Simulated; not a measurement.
# The cost of calculations on Ge2

Ge2 has 2 atoms, and is taken here with a charge of −1 and with spin multiplicity 2. A run at the CCSDT(Q)/aug-cc-pVDZ level (72 basis functions) needed 3.0 min, on 1 thread of an Intel Xeon Platinum 8259CL (Cascade Lake). Every run below took under five minutes.

Neighbour distances: Ge–Ge 2.53 Å. Single points, run with an electronic-structure code.

| Method | Basis | Energy (hartree) | Correlation energy (hartree) | Wall time | Hardware | Notes |
| --- | --- | --- | --- | --- | --- | --- |
| PBE | aug-cc-pVDZ (72 functions) | −4153.32780 | – | 8.5 s | 1 thread, Intel Xeon Platinum 8259CL (Cascade Lake) | unrestricted |
| revPBE | aug-cc-pVDZ (72 functions) | −4153.63724 | – | 9.5 s | 1 thread, Intel Xeon Platinum 8259CL (Cascade Lake) | unrestricted |
| r²SCAN | aug-cc-pVDZ (72 functions) | −4153.92223 | – | 28 s | 1 thread, Intel Xeon Platinum 8259CL (Cascade Lake) | unrestricted |
| HF | aug-cc-pVDZ (72 functions) | −4150.67015 | – | 36 s | 1 thread, Intel Xeon Platinum 8259CL (Cascade Lake) | unrestricted |
| B3LYP | aug-cc-pVDZ (72 functions) | −4154.04548 | – | 12 s | 1 thread, Intel Xeon Platinum 8259CL (Cascade Lake) | unrestricted |
| PBE0 | aug-cc-pVDZ (72 functions) | −4153.42256 | – | 10 s | 1 thread, Intel Xeon Platinum 8259CL (Cascade Lake) | unrestricted |
| ωB97M-V | aug-cc-pVDZ (72 functions) | −4153.71459 | – | 52 s | 1 thread, Intel Xeon Platinum 8259CL (Cascade Lake) | unrestricted |
| B2PLYP | aug-cc-pVDZ (72 functions) | −4153.11529 | – | 21 s | 1 thread, Intel Xeon Platinum 8259CL (Cascade Lake) | 28 frozen orbitals; unrestricted |
| MP2 | cc-pVDZ (54 functions) | −4150.77023 | −0.11061 | 28 s | 1 thread, Intel Xeon Platinum 8259CL (Cascade Lake) | 28 frozen orbitals; unrestricted; also forces |
| RPA@PBE | aug-cc-pVDZ (72 functions) | −4150.92164 | −0.30219 | 15 s | 1 thread, Intel Xeon Platinum 8259CL (Cascade Lake) | 28 frozen orbitals; unrestricted |
| CCSD(T) | aug-cc-pVDZ (72 functions) | −4150.85474 | −0.20361 | 2.1 min | 1 thread, Intel Xeon Platinum 8259CL (Cascade Lake) | 28 frozen orbitals; restricted open-shell |
| CCSD(T) | aug-cc-pVTZ (118 functions) | −4151.02311 | −0.23453 | 23 s | 1 × NVIDIA H100 + 2 threads, AMD EPYC 7R13 (Zen 3) | 28 frozen orbitals; restricted open-shell; also forces |
| CCSDT(Q) | aug-cc-pVDZ (72 functions) | −4150.85761 | −0.20648 | 3.0 min | 1 thread, Intel Xeon Platinum 8259CL (Cascade Lake) | 28 frozen orbitals; restricted open-shell |

No ratio to PBE/aug-cc-pVDZ is drawn for the higher levels, because of different hardware or settings or searches for a lower state. The highest filled level lies above zero in at least one run, where the extra charge is then held only by the finite basis. ⟨S²⟩ of the unrestricted determinant reaches 2.32, against 0.75 for a pure spin state. CCSDT(Q)/aug-cc-pVDZ lies 2.87 millihartree below CCSD(T)/aug-cc-pVDZ.

The CCSDT(Q)/aug-cc-pVDZ run was launched with `dft run in.yaml --threads 1 --pin off --events-out ev --progress --plain --max-ram 2393MiB`.

Each time is the wall time of a single run on a host shared with other jobs, which makes it rough. Other jobs may have used the GPU too. The program was a development build of December 2026, and later builds may differ in speed. Unless noted, its times include a search for a lower state from other starts. The results hold for the settings shown, and need not be converged.
